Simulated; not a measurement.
# The cost of calculations on CH8AsBSi

CH8AsBSi has 12 atoms, and is taken here as neutral and with spin multiplicity 1. A run at the CCSD(T)/def2-TZVPP level (264 basis functions) took 1.7 min, on 4 threads of an Intel Xeon Platinum 8488C (Sapphire Rapids).

Neighbour distances include: Si–As 2.27 Å, C–As 1.99 Å, B–As 2.13 Å, B–Si 2.17 Å. Single points, run with an electronic-structure code. Each run used 4 threads of an Intel Xeon Platinum 8488C (Sapphire Rapids).

| Method | Basis | Energy (hartree) | Correlation energy (hartree) | HOMO–LUMO gap (eV) | Dipole (D) | Wall time | Notes |
| --- | --- | --- | --- | --- | --- | --- | --- |
| PBE-D4 | def2-TZVPP (264 functions) | −2592.57038 | – | 4.76 | 1.88 | 2.2 s | also forces |
| r²SCAN-D4 | def2-TZVPP (264 functions) | −2593.07893 | – | 5.23 | 1.97 | 3.6 s | also forces |
| B3LYP-D4 | def2-TZVPP (264 functions) | −2593.24418 | – | 6.16 | 1.96 | 4.2 s | also forces |
| PBE0-D4 | def2-TZVPP (264 functions) | −2592.68161 | – | 6.56 | – | 2.9 s |  |
| ωB97X-V | def2-TZVPP (264 functions) | −2592.88478 | – | 10.68 | – | 6.5 s |  |
| B2PLYP | def2-TZVPP (264 functions) | −2592.58425 | – | – | – | 4.8 s | 16 frozen orbitals |
| MP2 | def2-QZVPP (513 functions) | −2591.41986 | −1.02174 | – | – | 23 s | 16 frozen orbitals |
| CCSD(T) | def2-TZVPP (264 functions) | −2591.13027 | −0.78909 | – | – | 1.7 min | 16 frozen orbitals |

On like hardware and at like settings, r²SCAN-D4/def2-TZVPP took about 1.6 times as long as PBE-D4/def2-TZVPP, and B3LYP-D4/def2-TZVPP about 1.9 times. No ratio to PBE-D4/def2-TZVPP is drawn for the other higher levels, since the runs differ in settings.

The CCSD(T)/def2-TZVPP run was launched with `dft run in.yaml --threads 4 --pin off --events-out ev --progress --plain --max-ram 10444MiB`.

Each time is the wall time of a single run on a host shared with other jobs, which makes it rough. The times of the program are those of a development build of December 2026. Unless noted, its times include a search for a lower state from other starts. Results belong to these settings; their convergence is not shown here.
